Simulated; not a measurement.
What PBEsol and r²SCAN cost for Si47C47Bi

The system is a supercell of composition Si47C47Bi with a charge of +1 per cell. A run at the r²SCAN level (95 atoms, 1×1×1 shifted k mesh) needed 5.2 s, on one NVIDIA GB300 GPU and 8 threads of an Arm Neoverse V2.

Cell: 95 atoms, edges of 9.234, 10.663 and 10.076 Å, angles of 90°, 10.44 Å³ per atom. Single point with forces, populations and analysis of states, computed with an electronic-structure code. Settings: plane waves to 500 eV with PAW; a 1×1×1 shifted k mesh; no spin polarisation; symmetry off. r²SCAN took 5.2 s on one NVIDIA GB300 GPU and 8 threads of an Arm Neoverse V2. Result: gap 0.87 eV, largest force 0.182 eV/Å.

Starting cell: 95 atoms, edges of 9.234, 10.663 and 10.076 Å, angles of 90°, 10.44 Å³ per atom. Its atoms' positions may differ from those above. Relaxation of the atoms, computed with an electronic-structure code. Further output: populations. Settings: plane waves to 420 eV with PAW; a 1×1×1 shifted k mesh; no spin polarisation; symmetry off. PBEsol took 11 s on one NVIDIA GB300 GPU and 8 threads of an Arm Neoverse V2. Result: gap 1.17 eV.

The r²SCAN run was launched with:
    dft run in.yaml --threads 8 --pin off --max-ram 118750MiB --runs-dir r --events-out ev --progress --plain --backend cuda --devices 0,

Each time is the wall time of a single run on a shared host, where other jobs can slow it. Other jobs may have used the GPU too. The times of the program are those of a development build of December 2026. Gaps lie between the cell's highest filled and lowest empty level on the k mesh. Results belong to these settings; their convergence is not shown here.
